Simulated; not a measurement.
# Timings for In5: PBE, CCSD(T) and more

In5 has 5 atoms, and is taken here as neutral and with spin multiplicity 2. A run at the CCSD(T)/def2-SVP level (130 basis functions) finished in 2.7 min, on 4 threads of an Arm Neoverse V2, building on an earlier run. Every run below took under five minutes.

Neighbour distances: In–In 2.88 to 2.95 Å. Single points, computed with an electronic-structure code. Settings: unrestricted; no search from other starts; core potential; started from an earlier run. Each run used 4 threads of an Arm Neoverse V2.

| Method | Basis | Energy (hartree) | Correlation energy (hartree) | Dipole (D) | Wall time | Notes |
| --- | --- | --- | --- | --- | --- | --- |
| LDA | def2-TZVP (250 functions) | −949.26551 | – | – | 3.8 s |  |
| PBE-D4 | def2-TZVP (250 functions) | −950.84812 | – | – | 8.5 s |  |
| r²SCAN-D4 | def2-TZVP (250 functions) | −951.15755 | – | 1.21 | 27 s | also forces |
| PBE0-D4 | def2-TZVP (250 functions) | −950.81336 | – | – | 32 s |  |
| MP2 | def2-TZVP (250 functions) | −947.53035 | −1.39354 | – | 25 s | 20 frozen orbitals |
| RPA@PBE | def2-TZVP (250 functions) | −947.95270 | −1.90672 | – | 22 s | 20 frozen orbitals |
| CCSD(T) | def2-SVP (130 functions) | −946.57558 | −0.46083 | – | 2.7 min | 20 frozen orbitals |

No ratio to PBE-D4/def2-TZVP is drawn for the higher levels, because of different settings or a start from an earlier run. ⟨S²⟩ of the unrestricted determinant reaches 1.96, against 0.75 for a pure spin state. The T1 diagnostic reaches 0.055, so coupled cluster is less dependable here than usual.

The CCSD(T)/def2-SVP run was launched with `dft run in.yaml --threads 4 --pin off --events-out ev --progress --plain --max-ram 4787MiB`.

Each time is the wall time of a single run on a host shared with other jobs, which makes it rough. The program was a development build of December 2026, and later builds may differ in speed. The results hold for the settings shown, and need not be converged.
